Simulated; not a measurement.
# What PBEsol and r²SCAN cost for LaAlS3

The system is a crystal of composition LaAlS3. A relaxation of cell and atoms at the r²SCAN+rVV10 level (10 atoms, 4×4×4 k mesh) took 51 s, on 4 threads of an Arm Neoverse V2. Every run below took under a minute.

Starting cell: 10 atoms, space group R-3c, edges of 6.399 Å, angles of 63.4°, 19.93 Å³ per atom. Relaxation of cell and atoms, computed with an electronic-structure code. Settings: plane waves to 500 eV with PAW; a 4×4×4 k mesh; no spin polarisation. r²SCAN+rVV10 took 51 s on 4 threads of an Arm Neoverse V2. Result: relaxed volume 20.31 Å³/atom, gap 1.77 eV.

Starting cell: 10 atoms, space group R3c, edges of 7.176 Å, angles of 58.7°, 25.37 Å³ per atom. Relaxation of cell and atoms, run with an electronic-structure code. Settings: plane waves to 420 eV with PAW; a 4×4×4 k mesh; no spin polarisation. PBEsol took 25 s on 4 threads of an Arm Neoverse V2. Result: relaxed volume 19.93 Å³/atom, gap 1.32 eV.

The r²SCAN+rVV10 run was launched with `dft run input.yaml --threads 4 --pin off --max-ram 4608MiB --backend cpu --events-out ev --progress --plain --runs-dir out`.

Each time is the wall time of a single run on a shared host, where other jobs can slow it. The program was a development build of December 2026, and later builds may differ in speed. Gaps are read on the k mesh, which can miss the band edges. The results hold for the settings shown, and need not be converged.
